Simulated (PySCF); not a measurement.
# Timings for CeF4: BP86, CAM-B3LYP and more

CeF4 has 5 atoms, and is taken here with a charge of −1 and with spin multiplicity 1. A run at the CAM-B3LYP level (89 basis functions) needed 5.3 s in PySCF, on 2 threads of an Intel Xeon 6975P-C (Granite Rapids), building on an earlier run. Every run below took under ten seconds.

Neighbour distances: Ce–F 2.19 Å. Single points with forces, computed with PySCF 2.14.0. Settings: Ce lcecp-1-SVP with ECP47, F def2-SVP (89 functions); density fitting; one f electron in the core, outside the multiplicity; started from an earlier run. Each run used 2 threads of an Intel Xeon 6975P-C (Granite Rapids).

| Method | Energy (hartree) | HOMO–LUMO gap (eV) | Wall time |
| --- | --- | --- | --- |
| BP86 | −431.75457 | 5.97 | 4.7 s |
| HF | −429.60790 | 14.89 | 2.3 s |
| CAM-B3LYP | −431.57139 | 10.13 | 5.3 s |
| ωB97X | −431.60719 | 12.19 | 4.9 s |

No ratio to BP86 is drawn for CAM-B3LYP or ωB97X, because of a start from an earlier run.

The CAM-B3LYP run was launched with `OMP_NUM_THREADS=2 python run.py`.

Times are wall-clock times, each measured once on a host shared with other jobs, which makes it rough. The results hold for the settings shown, and need not be converged.
